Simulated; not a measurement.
# Timings for C2H4CuNS: PBE, PBE0 and more

C2H4CuNS has 9 atoms, and is taken here with a charge of +1 and with spin multiplicity 2. A run at the PBE0-D4/def2-TZVP level (199 basis functions) took 8.5 s, on 4 threads of an Arm Neoverse V1, building on an earlier run. Every run below took under a minute.

Neighbour distances include: Cu–S 2.14 Å, Cu–C 1.80 Å, C–N 1.18 to 1.41 Å, S–H 1.35 Å. Single points, run with an electronic-structure code. Settings: def2-TZVP (199 functions); unrestricted; no search from other starts; started from an earlier run. Hardware for each run: 4 threads of an Arm Neoverse V1.

| Method | Energy (hartree) | Wall time |
| --- | --- | --- |
| PBE-D4 | −2171.32955 | 4.8 s |
| r²SCAN-D4 | −2171.78647 | 10 s |
| PBE0-D4 | −2171.35425 | 8.5 s |

No ratio to PBE-D4 is drawn for r²SCAN-D4 or PBE0-D4, because of a start from an earlier run.

The PBE0-D4 run was launched with `dft run in.yaml --threads 4 --pin off --events-out ev --progress --plain --max-ram 3916MiB`.

Times are wall-clock times, each measured once on a host shared with other jobs, which makes it rough. The program was a development build of December 2026, and later builds may differ in speed. Results belong to these settings; their convergence is not shown here.
